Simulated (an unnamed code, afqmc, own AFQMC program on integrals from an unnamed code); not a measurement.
CH2Si at 16 levels of theory: results, times and hardware

CH2Si has 4 atoms, and is taken here as neutral and with spin multiplicity 1. A run at the CCSDT(Q)/cc-pVTZ level (92 basis functions) took 4.0 min in the unnamed code, on one NVIDIA H100 GPU and 2 threads of an AMD EPYC 7R13 (Zen 3).

Neighbour distances: Si–C 1.77 Å, Si–H 1.48 Å. The geometry need not be a minimum. Single points, computed with the unnamed code.

Method          Basis                       Energy (hartree)  Correlation energy (hartree)  Dipole (D)  Wall time  Hardware                                            Notes
PBE             cc-pVTZ (92 functions)      −328.38962        –                             –           13 s       1 thread, AMD EPYC 7R13 (Zen 3)                     unrestricted
r²SCAN          cc-pVTZ (92 functions)      −328.54387        –                             2.35        29 s       1 thread, AMD EPYC 7R13 (Zen 3)                     unrestricted; also forces
HF              cc-pVTZ (92 functions)      −327.78918        –                             –           7.5 s      1 thread, AMD EPYC 7R13 (Zen 3)                     unrestricted
B3LYP           cc-pVTZ (92 functions)      −328.61936        –                             –           7.0 s      1 thread, AMD EPYC 7R13 (Zen 3)                     unrestricted
CAM-B3LYP       cc-pVTZ (92 functions)      −328.57195        –                             –           8.5 s      1 thread, AMD EPYC 7R13 (Zen 3)                     unrestricted
PBE0            cc-pVTZ (92 functions)      −328.41726        –                             2.50        7.5 s      1 thread, AMD EPYC 7R13 (Zen 3)                     unrestricted; also forces
B2PLYP          cc-pVTZ (92 functions)      −328.43604        –                             –           11 s       1 thread, AMD EPYC 7R13 (Zen 3)                     6 frozen orbitals; unrestricted
RPA@PBE         cc-pVTZ (92 functions)      −328.21185        −0.45880                      –           19 s       1 thread, AMD EPYC 7R13 (Zen 3)                     6 frozen orbitals; unrestricted
SC-NEVPT2(2,2)  cc-pVTZ (92 functions)      −328.01290        –                             –           5.5 s      1 × NVIDIA H100 + 2 threads, AMD EPYC 7R13 (Zen 3)  frozen core
CCSD(T)         cc-pVTZ (92 functions)      −328.06157        −0.29301                      –           8.5 s      1 thread, AMD EPYC 7R13 (Zen 3)                     6 frozen orbitals; also forces
CCSD(T)         def2-QZVPP (187 functions)  −328.08419        −0.30652                      –           7.0 s      1 × NVIDIA H100 + 1 thread, AMD EPYC 7R13 (Zen 3)   6 frozen orbitals
CCSDT           cc-pVDZ (42 functions)      −327.99658        −0.25085                      –           7.5 s      1 thread, Arm Neoverse V1                           6 frozen orbitals
CCSDT(Q)        cc-pVTZ (92 functions)      −328.06439        −0.29583                      –           4.0 min    1 × NVIDIA H100 + 2 threads, AMD EPYC 7R13 (Zen 3)  6 frozen orbitals
CCSDTQ          cc-pVDZ (42 functions)      −327.99751        −0.25177                      –           15 s       1 × NVIDIA H100 + 1 thread, AMD EPYC 7R13 (Zen 3)   6 frozen orbitals

No ratio to PBE/cc-pVTZ is drawn for the higher levels, because of different hardware or settings or searches for a lower state. ⟨S²⟩ of the unrestricted determinant reaches 1.14, against 0.00 for a pure spin state. CCSDT(Q)/cc-pVTZ lies 2.82 millihartree below CCSD(T)/cc-pVTZ.

The geometry is the same as above. Single points, computed with afqmc (an in-house AFQMC program). Settings: cc-pVDZ (42 functions); unrestricted; 10 correlated electrons; integrals made beforehand.

Method    Energy (hartree)  Hardware                                            Notes
AFQMC/HF  −327.99467        1 thread, Arm Neoverse V1                           phaseless, with the HF trial state; statistical error 2.17 millihartree
AFQMC/HF  −327.99606        1 × NVIDIA H100 + 2 threads, AMD EPYC 7R13 (Zen 3)  phaseless, with the HF trial state; statistical error 0.83 millihartree

Another geometry was used too. Neighbour distances: Si–C 1.82 Å, Si–H 1.49 Å. Single points, run with the unnamed code.

Method   Basis                   Energy (hartree)  Wall time  Hardware                                            Notes
PBE      cc-pVTZ (92 functions)  −328.38765        13 s       1 thread, AMD EPYC 7R13 (Zen 3)                     unrestricted
full CI  6-31G (26 functions)    −327.83842        8.0 s      1 × NVIDIA H100 + 2 threads, AMD EPYC 7R13 (Zen 3)  6 frozen orbitals

No cost ratio is given, since the runs differ in hardware and settings. ⟨S²⟩ of the unrestricted determinant reaches 0.53, against 0.00 for a pure spin state.

Another geometry was used too. Neighbour distances: Si–C 1.77 Å, Si–H 1.47 to 1.56 Å. The geometry need not be a minimum. Single points, computed with the unnamed code. Settings: cc-pVDZ (42 functions); unrestricted. Each run used 1 thread of an Arm Neoverse V1.

Method  Energy (hartree)  Correlation energy (hartree)  Wall time  Notes
PBE     −328.36499        –                             3.3 s
MP2     −327.92519        −0.16116                      1.5 s      6 frozen orbitals; also forces

No cost ratio is given, since the runs differ in settings. ⟨S²⟩ of the unrestricted determinant reaches 1.15, against 0.00 for a pure spin state.

The CCSDT(Q)/cc-pVTZ run was launched with:
    dft run in.yaml --threads 2 --pin off --events-out ev --progress --plain --max-ram 24576MiB --backend cuda --devices 0, --max-vram 18GiB

Times are wall-clock times, each measured once on a host shared with other jobs, which makes it rough. Other jobs may have used the GPU too. The times of the unnamed code are those of a development build of December 2026. Unless noted, its times include a search for a lower state from other starts. The results hold for the settings shown, and need not be converged.
